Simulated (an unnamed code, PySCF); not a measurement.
# C2H7FGeO: results and run times by method

C2H7FGeO (SMILES C[O][GeH]([CH3])[F]) has 12 atoms, and is taken here as neutral and with spin multiplicity 1. A run at the CCSD(T)/def2-SVP level (123 basis functions) took 23 s in the unnamed code, on 2 threads of an Arm Neoverse V2.

Neighbour distances include: Ge–F 1.75 Å, Ge–O 1.77 Å, Ge–C 1.95 Å, C–O 1.41 Å. Single points, run with the unnamed code. Hardware for each run: 2 threads of an Arm Neoverse V2.
- MP2 (def2-TZVPP, 270 functions; 13 frozen orbitals): 6.6 s; energy −2330.75185 hartree, correlation energy −1.09807 hartree
- CCSD(T) (def2-SVP, 123 functions; 13 frozen orbitals): 23 s; energy −2330.02377 hartree, correlation energy −0.94804 hartree

No ratio is drawn from the two times, since the runs differ in settings.

Another geometry was used too. Neighbour distances include: Ge–F 1.74 Å, Ge–O 1.75 Å, Ge–C 1.98 Å, C–O 1.41 Å. TDDFT calculation with polarisability, computed with PySCF 2.14.0 (with in-house routines). Settings: def2-SVPD (180 functions); density fitting; PBE0 (6 singlets and 2 triplets). Result: lowest singlet excitation 6.66 eV, HOMO–LUMO gap 8.10 eV.

Another geometry was used too. Neighbour distances include: Ge–F 1.77 Å, Ge–O 1.74 Å, Ge–C 1.98 Å, C–O 1.41 Å. Single point, run with the unnamed code. Settings: def2-SVP (123 functions); no search from other starts. r²SCAN-D4 took 2.0 s on 2 threads of an Arm Neoverse V2. Result: energy −2331.95190 hartree.

The CCSD(T)/def2-SVP run was launched with `dft run input.yaml --threads 2 --pin off --max-ram 4350MiB --events-out events.jsonl --progress --plain --runs-dir runs`.

Each time is the wall time of a single run on a host shared with other jobs, which makes it rough. The unnamed code was a development build of December 2026, and later builds may differ in speed. Unless noted, its times include a search for a lower state from other starts. The results hold for the settings shown, and need not be converged.
